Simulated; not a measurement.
Zr2Fe at 3 levels of theory: results, times and hardware

The system is a crystal of composition Zr2Fe. A relaxation of cell and atoms at the r²SCAN level (6 atoms, 8×8×8 k mesh) finished in 20 min, on 1 thread of an Arm Neoverse V1.

Starting cell: 6 atoms, space group I4/mcm, edges of 5.312 Å, angles of 106.1°, 106.1° and 116.4°, 19.01 Å³ per atom. Relaxations of cell and atoms, computed with an electronic-structure code.

Method  Basis        k mesh    Relaxed volume (Å³/atom)  Gap (eV)  Net moment (μB)  Wall time  Hardware                                                Notes
PBE     PAW, 420 eV  10×10×10  18.70                     none      –                3.9 min    1 thread, Intel Xeon at 2.5 GHz (Skylake/Cascade Lake)  no spin polarisation
PBEsol  PAW, 420 eV  8×8×8     17.97                     none      –                2.2 min    1 thread, Arm Neoverse V2                               no spin polarisation
r²SCAN  PAW, 500 eV  8×8×8     19.02                     none      3.20             20 min     1 thread, Arm Neoverse V1                               spin-polarised; also populations

No ratio to PBE is drawn for r²SCAN, since the runs differ in hardware and settings.

The r²SCAN run was launched with:
    dft run input.yaml --threads 1 --pin off --max-ram 2560MiB --backend cpu --events-out ev --progress --plain --runs-dir out

Each time is the wall time of a single run on a shared host, where other jobs can slow it. The program was a development build of December 2026, and later builds may differ in speed. With spin, its times can include a search for a lower state. Some runs may not have reached the lowest state. Results belong to these settings; their convergence is not shown here.
